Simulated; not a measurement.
# Timings for C4H8N2Si: r²SCAN, CCSD(T) and more

C4H8N2Si (SMILES NC1=CC=C[SiH]1N) has 15 atoms, and is taken here as neutral and with spin multiplicity 1. A run at the CCSD(T)/def2-SVP level (142 basis functions) finished in 13 s, on 2 threads of an AMD EPYC 9R45 (Zen 5).

Neighbour distances include: Si–N 1.73 Å, Si–C 1.86 to 1.93 Å, C–N 1.37 Å, C–C 1.36 to 1.47 Å. Single points, computed with an electronic-structure code. Hardware for each run: 2 threads of an AMD EPYC 9R45 (Zen 5).
- MP2 (def2-TZVPP, 340 functions; 11 frozen orbitals): 6.0 s; energy −555.24789 hartree, correlation energy −1.17330 hartree
- CCSD(T) (def2-SVP, 142 functions; 11 frozen orbitals): 13 s; energy −554.71386 hartree, correlation energy −1.04755 hartree

No ratio is drawn from the two times, since the runs differ in settings.

Another geometry was used too. Neighbour distances include: Si–N 1.73 Å, Si–C 1.87 to 1.92 Å, C–N 1.38 Å, C–C 1.34 to 1.45 Å. Single point, run with an electronic-structure code. Settings: def2-SVP (142 functions); no search from other starts. r²SCAN-D4 took 1.1 s on 2 threads of an AMD EPYC 9R45 (Zen 5). Result: energy −555.76340 hartree, HOMO–LUMO gap 2.79 eV.

The CCSD(T)/def2-SVP run was launched with `dft run input.yaml --threads 2 --pin off --max-ram 5220MiB --events-out events.jsonl --progress --plain --runs-dir runs`.

Each time is the wall time of a single run on a host shared with other jobs, which makes it rough. The program was a development build of December 2026, and later builds may differ in speed. Unless noted, its times include a search for a lower state from other starts. The results hold for the settings shown, and need not be converged.
